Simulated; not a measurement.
# How long does CCSD(T) take for C3H11BSi?

C3H11BSi (SMILES B[SiH](C)CC) has 16 atoms, and is taken here as neutral and with spin multiplicity 1. A run at the CCSD(T)/def2-TZVPP level (320 basis functions) finished in 9.3 min, on 4 threads of an AMD EPYC 9R14 (Zen 4).

Neighbour distances include: Si–C 1.88 to 1.89 Å, B–Si 2.01 Å, C–C 1.52 Å, Si–H 1.50 Å. Single points, run with an electronic-structure code. Each one ran with 4 threads of an AMD EPYC 9R14 (Zen 4).

| Method | Basis | Energy (hartree) | Correlation energy (hartree) | HOMO–LUMO gap (eV) | Dipole (D) | Wall time | Notes |
| --- | --- | --- | --- | --- | --- | --- | --- |
| PBE-D4 | def2-TZVPP (320 functions) | −434.94815 | – | 3.33 | 0.88 | 2.4 s | also forces |
| r²SCAN-D4 | def2-TZVPP (320 functions) | −435.19487 | – | 3.92 | 0.86 | 3.8 s | also forces |
| PBE0-D4 | def2-TZVPP (320 functions) | −435.01383 | – | 5.55 | – | 2.8 s |  |
| ωB97M-V | def2-TZVPP (320 functions) | −435.19487 | – | 9.64 | 0.82 | 9.5 s | also forces |
| ωB97X-V | def2-TZVPP (320 functions) | −435.23589 | – | 10.11 | – | 6.5 s |  |
| B2PLYP | def2-TZVPP (320 functions) | −435.04561 | – | – | – | 5.5 s | 9 frozen orbitals |
| MP2 | def2-QZVPP (628 functions) | −434.49275 | −0.80856 | – | – | 25 s | 9 frozen orbitals |
| CCSD(T) | def2-TZVPP (320 functions) | −434.53088 | −0.86260 | – | – | 9.3 min | 9 frozen orbitals |

With matching settings and hardware, r²SCAN-D4/def2-TZVPP took about 1.6 times as long as PBE-D4/def2-TZVPP, and ωB97M-V/def2-TZVPP about 4.0 times. No ratio to PBE-D4/def2-TZVPP is drawn for the other higher levels, since the runs differ in settings.

The CCSD(T)/def2-TZVPP run was launched with `dft run in.yaml --threads 4 --pin off --events-out ev --progress --plain --max-ram 10444MiB`.

Times are wall-clock times, each measured once on a host shared with other jobs, which makes it rough. The times of the program are those of a development build of December 2026. Unless noted, its times include a search for a lower state from other starts. Results belong to these settings; their convergence is not shown here.
